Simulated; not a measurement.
# What LDA and CCSD(T) cost for CH5FO2Si

CH5FO2Si (SMILES OC(F)O[SiH3]) has 10 atoms, and is taken here as neutral and with spin multiplicity 1. A run at the CCSD(T)/def2-TZVPP level (236 basis functions) needed 2.7 min, on 4 threads of an Arm Neoverse V1. Every run below took under five minutes.

Neighbour distances include: Si–O 1.67 Å, C–F 1.39 Å, C–O 1.35 to 1.37 Å, Si–H 1.48 to 1.49 Å. Single points, run with an electronic-structure code. Each one ran with 4 threads of an Arm Neoverse V1.

| Method | Basis | Energy (hartree) | Correlation energy (hartree) | HOMO–LUMO gap (eV) | Dipole (D) | Wall time | Notes |
| --- | --- | --- | --- | --- | --- | --- | --- |
| LDA | def2-TZVPP (236 functions) | −577.83028 | – | 6.68 | – | 1.2 s |  |
| revPBE-D4 | def2-TZVPP (236 functions) | −580.93188 | – | 6.90 | – | 2.0 s |  |
| B97M-V | def2-TZVPP (236 functions) | −580.91526 | – | 7.51 | – | 9.0 s |  |
| r²SCAN-D4 | def2-TZVPP (236 functions) | −580.91139 | – | 7.67 | 1.22 | 4.9 s | also forces |
| HSE06-D4 | def2-TZVPP (236 functions) | −580.63297 | – | 8.46 | – | 3.0 s |  |
| LC-ωPBE | def2-TZVPP (236 functions) | −580.82062 | – | 14.20 | – | 2.4 s |  |
| PBE0-D4 | def2-TZVPP (236 functions) | −580.65291 | – | 9.24 | – | 2.8 s |  |
| PBE-QIDH | def2-TZVPP (236 functions) | −580.52793 | – | – | – | 5.0 s | 9 frozen orbitals |
| MP2 | def2-QZVPP (448 functions) | −580.18133 | −1.09593 | – | – | 21 s | 9 frozen orbitals |
| RPA@PBE | def2-TZVPP (236 functions) | −580.59935 | −1.60546 | – | – | 5.5 s | 9 frozen orbitals |
| CCSD(T) | def2-TZVPP (236 functions) | −580.14037 | −1.07752 | – | – | 2.7 min | 9 frozen orbitals |

At the same numerical settings on the same kind of machine, PBE-QIDH/def2-TZVPP took about 4.1 times as long as LDA/def2-TZVPP, RPA@PBE/def2-TZVPP about 4.6 times and CCSD(T)/def2-TZVPP about 130 times. No ratio to LDA/def2-TZVPP is drawn for r²SCAN-D4/def2-TZVPP or MP2/def2-QZVPP, since the runs differ in settings.

The CCSD(T)/def2-TZVPP run was launched with `dft run in.yaml --threads 4 --pin off --events-out ev --progress --plain --max-ram 10444MiB`.

Each time is the wall time of a single run on a shared host, where other jobs can slow it. The program was a development build of December 2026, and later builds may differ in speed. Unless noted, its times include a search for a lower state from other starts. The results hold for the settings shown, and need not be converged.
